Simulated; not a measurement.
# SnSiNH4Br at 3 levels of theory: results, times and hardware

SnSiNH4Br (SMILES [Br][Sn-]1[NH2+][SiH2]1) has 8 atoms, and is taken here as neutral and with spin multiplicity 1. A run at the CCSD(T)/def2-SVP level (110 basis functions) took 19 s, on 2 threads of an Arm Neoverse V1.

Neighbour distances include: Sn–Br 2.60 Å, Sn–Si 2.61 Å, Sn–N 2.42 Å, Si–N 1.85 Å. Single points, run with an electronic-structure code. Settings: core potential. Each run used 2 threads of an Arm Neoverse V1.
- MP2 (def2-TZVPP, 227 functions; 19 frozen orbitals): 11 s; energy −3132.51863 hartree, correlation energy −0.92758 hartree
- CCSD(T) (def2-SVP, 110 functions; 19 frozen orbitals): 19 s; energy −3131.75165 hartree, correlation energy −0.65431 hartree

No cost ratio is given, since the runs differ in settings.

Another geometry was used too. Neighbour distances include: Sn–Br 2.53 Å, Sn–Si 2.59 Å, Sn–N 2.44 Å, Si–N 1.85 Å. Single point, computed with an electronic-structure code. Settings: def2-SVP (110 functions); no search from other starts; core potential. r²SCAN-D4 took 3.3 s on 2 threads of an Arm Neoverse V1. Result: energy −3134.74907 hartree.

The CCSD(T)/def2-SVP run was launched with `dft run input.yaml --threads 2 --pin off --max-ram 4350MiB --events-out events.jsonl --progress --plain --runs-dir runs`.

Times are wall-clock times, each measured once on a host shared with other jobs, which makes it rough. The program was a development build of December 2026, and later builds may differ in speed. Unless noted, its times include a search for a lower state from other starts. The results hold for the settings shown, and need not be converged.
